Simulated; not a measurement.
# The cost of calculations on B2SiH4OF

B2SiH4OF has 9 atoms, and is taken here as neutral and with spin multiplicity 2. A run at the r²SCAN-D4/def2-SVP level (94 basis functions) took 3.6 s, on 2 threads of an Arm Neoverse V2.

Neighbour distances include: Si–F 1.62 Å, Si–O 1.77 Å, B–Si 1.97 Å, B–O 1.29 Å. Single points, computed with an electronic-structure code. Settings: unrestricted. Each one ran with 2 threads of an Arm Neoverse V2.
- r²SCAN-D4 (def2-SVP, 94 functions; no search from other starts): 3.6 s; energy −516.29425 hartree
- HF (STO-3G, 33 functions): 0.26 s; energy −508.56645 hartree

No cost ratio is given, since the runs differ in settings.

The r²SCAN-D4/def2-SVP run was launched with `dft run input.yaml --threads 2 --pin off --max-ram 4350MiB --events-out events.jsonl --progress --plain --runs-dir runs`.

Times are wall-clock times, each measured once on a host shared with other jobs, which makes it rough. The program was a development build of December 2026, and later builds may differ in speed. Unless noted, its times include a search for a lower state from other starts. The results hold for the settings shown, and need not be converged.
